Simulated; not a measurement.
# C5H8F2: results and run times by method

C5H8F2 (SMILES FCCC1(F)CC1) has 15 atoms, and is taken here as neutral and with spin multiplicity 1. A run at the r²SCAN-D4/def2-SVP level (138 basis functions) took 1.7 s, on 4 threads of an Arm Neoverse V1. Every run below took under ten seconds.

Neighbour distances: C–F 1.37 to 1.38 Å, C–C 1.49 to 1.53 Å, C–H 1.08 to 1.09 Å. Single points, run with an electronic-structure code. Each one ran with 4 threads of an Arm Neoverse V1.

| Method | Basis | Energy (hartree) | Wall time | Notes |
| --- | --- | --- | --- | --- |
| r²SCAN-D4 | def2-SVP (138 functions) | −394.49206 | 1.7 s | no search from other starts |
| HF | STO-3G (43 functions) | −387.72679 | 0.16 s |  |

No cost ratio is given, since the runs differ in settings.

The r²SCAN-D4/def2-SVP run was launched with `dft run input.yaml --threads 4 --pin off --max-ram 7830MiB --events-out events.jsonl --progress --plain --runs-dir runs`.

Times are wall-clock times, each measured once on a shared host, where other jobs can slow it. The times of the program are those of a development build of December 2026. Unless noted, its times include a search for a lower state from other starts. The results hold for the settings shown, and need not be converged.
